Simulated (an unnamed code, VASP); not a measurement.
# W18CS36: results and run times by method

The system is a supercell of composition W18CS36. A run at the PBE0 level (55 atoms, 1×1×1 k mesh) took 15 min in VASP, on one NVIDIA H100 GPU and 4 MPI ranks on an AMD EPYC 7R13 (Zen 3).

Cell: 55 atoms, edges of 9.381, 9.381 and 12.165 Å, angles of 90°, 90° and 120°, 16.86 Å³ per atom. Single points with forces and stress, computed with VASP 6.6.1. Settings: plane waves to 520 eV with PAW (C, S, W_sv); a 1×1×1 k mesh; no spin polarisation.

| Method | Gap (eV) | Pressure (GPa) | Largest force (eV/Å) | Wall time | Hardware | Notes |
| --- | --- | --- | --- | --- | --- | --- |
| PBE | 0.70 | 8.4 | 0.055 | 5.7 min | 1 MPI rank, AMD EPYC (Zen 5) |  |
| PBE0 | 2.02 | 2.7 | 0.535 | 15 min | 1 × NVIDIA H100 + 4 MPI ranks, AMD EPYC 7R13 (Zen 3) | PRECFOCK = Fast; also fields on a grid |

No ratio is drawn from the two times, since the runs differ in hardware and settings. From PBE to PBE0 the gap goes from 0.70 to 2.02 eV. The time of PBE0 includes a first step with PBE, which took 4.3 min. A busy host probably lengthened the run of PBE0.

Cell: 55 atoms, edges of 9.381, 9.381 and 12.165 Å, angles of 90°, 90° and 120°, 16.86 Å³ per atom. Its atoms' positions may differ from those above. Single points with forces, computed with the unnamed code. Settings: a 1×1×1 shifted k mesh; no spin polarisation. Each one ran with 8 threads of an Intel Xeon 6975P-C (Granite Rapids).

| Method | Basis | Gap (eV) | Largest force (eV/Å) |
| --- | --- | --- | --- |
| LDA | PAW (an earlier set), 420 eV | 0.85 | 0.439 |
| r²SCAN | PAW (an earlier set), 500 eV | 0.99 | 0.353 |

Each step of the PBE0 run was launched with `mpirun -np 4 vasp_gam > vasp.out`.

Each time is the wall time of a single run on a host shared with other jobs, which makes it rough. Other jobs may have used the GPU too. Gaps lie between the cell's highest filled and lowest empty level on the k mesh. The 1×1×1 mesh is coarse, and a denser one would cost more. Results belong to these settings; their convergence is not shown here.
